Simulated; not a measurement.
# What PBE and CAM-B3LYP cost for CH4S2Si

CH4S2Si (SMILES SC1[SiH2]S1) has 8 atoms, and is taken here as neutral and with spin multiplicity 3, which need not be its ground state. A run at the CAM-B3LYP-D3(BJ)/def2-mTZVPP level (120 basis functions) needed 18 s, on 2 threads of an Arm Neoverse V1. Every run below took under a minute.

Neighbour distances include: Si–S 2.08 Å, C–S 1.77 to 1.87 Å, Si–C 1.85 Å, S–H 1.35 Å. Single points with forces, computed with an electronic-structure code. Settings: unrestricted. Hardware for each run: 2 threads of an Arm Neoverse V1.

| Method | Basis | Energy (hartree) | Dipole (D) | Wall time |
| --- | --- | --- | --- | --- |
| PBE-D4 | 6-31G* (76 functions) | −1125.61283 | 1.14 | 17 s |
| CAM-B3LYP-D3(BJ) | def2-mTZVPP (120 functions) | −1126.22878 | 1.45 | 18 s |

No cost ratio is given, since the runs differ in settings.

The CAM-B3LYP-D3(BJ)/def2-mTZVPP run was launched with `dft run in.yaml --threads 2 --pin off --events-out ev --progress --plain --max-ram 4352MiB`.

Times are wall-clock times, each measured once on a host shared with other jobs, which makes it rough. The program was a development build of December 2026, and later builds may differ in speed. Unless noted, its times include a search for a lower state from other starts. Results belong to these settings; their convergence is not shown here.
